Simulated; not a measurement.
How long does CCSD(T) take for CH8GaNO?

CH8GaNO (SMILES C[NH2+][GaH2-][OH]) has 12 atoms, and is taken here as neutral and with spin multiplicity 1. A run at the CCSD(T)/def2-SVP level (114 basis functions) finished in 13 s, on 2 threads of an Arm Neoverse V2. Every run below took under a minute.

Neighbour distances include: Ga–O 1.85 Å, Ga–N 2.12 Å, C–N 1.47 Å, Ga–H 1.58 Å. Single points, run with an electronic-structure code. Hardware for each run: 2 threads of an Arm Neoverse V2.

Method   Basis                       Energy (hartree)  Correlation energy (hartree)  HOMO–LUMO gap (eV)  Dipole (D)  Wall time  Notes
PBE0     def2-TZVPD (240 functions)  −2097.40462       –                             6.84                3.58        7.8 s      also forces
MP2      def2-TZVPP (253 functions)  −2096.09063       −0.89623                      –                   –           5.4 s      12 frozen orbitals
CCSD(T)  def2-SVP (114 functions)    −2095.54020       −0.79978                      –                   –           13 s       12 frozen orbitals

No ratio to PBE0/def2-TZVPD is drawn for MP2/def2-TZVPP or CCSD(T)/def2-SVP, since the runs differ in settings.

Another geometry was used too. Neighbour distances include: Ga–O 1.74 Å, Ga–N 2.15 Å, C–N 1.46 Å, Ga–H 1.54 to 1.55 Å. Single point, computed with an electronic-structure code. Settings: def2-SVP (114 functions); no search from other starts. r²SCAN-D4 took 1.9 s on 2 threads of an Arm Neoverse V2. Result: energy −2097.29231 hartree.

The CCSD(T)/def2-SVP run was launched with:
    dft run input.yaml --threads 2 --pin off --max-ram 4350MiB --events-out events.jsonl --progress --plain --runs-dir runs

Times are wall-clock times, each measured once on a host shared with other jobs, which makes it rough. The times of the program are those of a development build of December 2026. Unless noted, its times include a search for a lower state from other starts. Results belong to these settings; their convergence is not shown here.
